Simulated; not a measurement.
How long does r²SCAN take for YbAg2?

The system is a crystal of composition YbAg2. A run at the r²SCAN level (6 atoms, 5×5×5 k mesh) took 2.8 min, on 1 thread of an Arm Neoverse V2.

Starting cell: 6 atoms, space group Imma, edges of 5.948 Å, angles of 133.6°, 105.2° and 92.8°, 23.16 Å³ per atom. Relaxations of cell and atoms, run with an electronic-structure code. Settings: plane waves to 420 eV with PAW; a 6×6×6 k mesh; no spin polarisation. Each one ran with 8 threads of an Arm Neoverse V2.

Method  Relaxed volume (Å³/atom)  Gap (eV)  Wall time
PBE     23.10                     none      33 s
PBEsol  21.50                     none      34 s

No cost ratio is given, because of possibly different numbers of steps.

Another cell: 6 atoms, space group Imma, edges of 5.982 Å, angles of 133.6°, 105.2° and 92.8°, 23.56 Å³ per atom. Single point with forces and stress, computed with an electronic-structure code. Settings: plane waves to 500 eV with PAW; a 5×5×5 k mesh; spin-polarised. r²SCAN took 2.8 min on 1 thread of an Arm Neoverse V2. Result: no gap, pressure 2.9 GPa, largest force 3.453 eV/Å.

The forces show that the atoms are well away from equilibrium.

The r²SCAN run was launched with:
    dft run input.yaml --threads 1 --pin off --max-ram 2560MiB --backend cpu --events-out ev --progress --plain --runs-dir out

Each time is the wall time of a single run on a host shared with other jobs, which makes it rough. The program was a development build of December 2026, and later builds may differ in speed. With spin, its times can include a search for a lower state. Results belong to these settings; their convergence is not shown here.
